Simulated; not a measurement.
Timings for C3H10O4Sn: BLYP, CCSD(T) and more

C3H10O4Sn (SMILES C[O][Sn]([OH])([O]C)[O]C) has 18 atoms, and is taken here as neutral and with spin multiplicity 1. A run at the CCSD(T)/def2-TZVPP level (407 basis functions) finished in 34 s, on one NVIDIA H100 GPU and 4 threads of an AMD EPYC 7R13 (Zen 3). Every run below took under a minute.

Neighbour distances: Sn–O 1.94 to 1.95 Å, C–O 1.41 Å, O–H 0.96 Å, C–H 1.09 to 1.10 Å. Single points, computed with an electronic-structure code. Settings: core potential. Hardware for each run: one NVIDIA H100 GPU and 4 threads of an AMD EPYC 7R13 (Zen 3).

Method     Basis                       Energy (hartree)  Correlation energy (hartree)  HOMO–LUMO gap (eV)  Dipole (D)  Wall time  Notes
BLYP-D4    def2-TZVPP (407 functions)  −635.60586        –                             3.89                –           2.5 s
revPBE-D4  def2-TZVPP (407 functions)  −635.68839        –                             4.01                –           2.7 s
B97M-V     def2-TZVPP (407 functions)  −635.65403        –                             4.58                –           6.0 s
r²SCAN-D4  def2-TZVPP (407 functions)  −635.60746        –                             4.53                1.75        4.2 s      also forces
HSE06-D4   def2-TZVPP (407 functions)  −635.26526        –                             5.76                –           4.0 s
PBE0-D4    def2-TZVPP (407 functions)  −635.28821        –                             6.54                –           2.7 s
ωB97X-V    def2-TZVPP (407 functions)  −635.59199        –                             11.17               –           4.4 s
B2PLYP     def2-TZVPP (407 functions)  −635.23113        –                             –                   –           3.4 s      11 frozen orbitals
MP2        def2-QZVPP (781 functions)  −634.58839        −2.12941                      –                   –           6.0 s      11 frozen orbitals
RPA@PBE    def2-TZVPP (407 functions)  −635.10957        −2.78980                      –                   –           3.5 s      11 frozen orbitals
CCSD(T)    def2-TZVPP (407 functions)  −634.33669        −1.90188                      –                   –           34 s       11 frozen orbitals

No ratio to BLYP-D4/def2-TZVPP is drawn for the higher levels, because of different settings or a GPU on a shared host.

The CCSD(T)/def2-TZVPP run was launched with:
    dft run in.yaml --threads 4 --pin off --events-out ev --progress --plain --max-ram 41984MiB --backend cuda --devices 0, --max-vram 37GiB

Times are wall-clock times, each measured once on a shared host, where other jobs can slow it. Other jobs may have used the GPU too. The program was a development build of December 2026, and later builds may differ in speed. Unless noted, its times include a search for a lower state from other starts. Results belong to these settings; their convergence is not shown here.
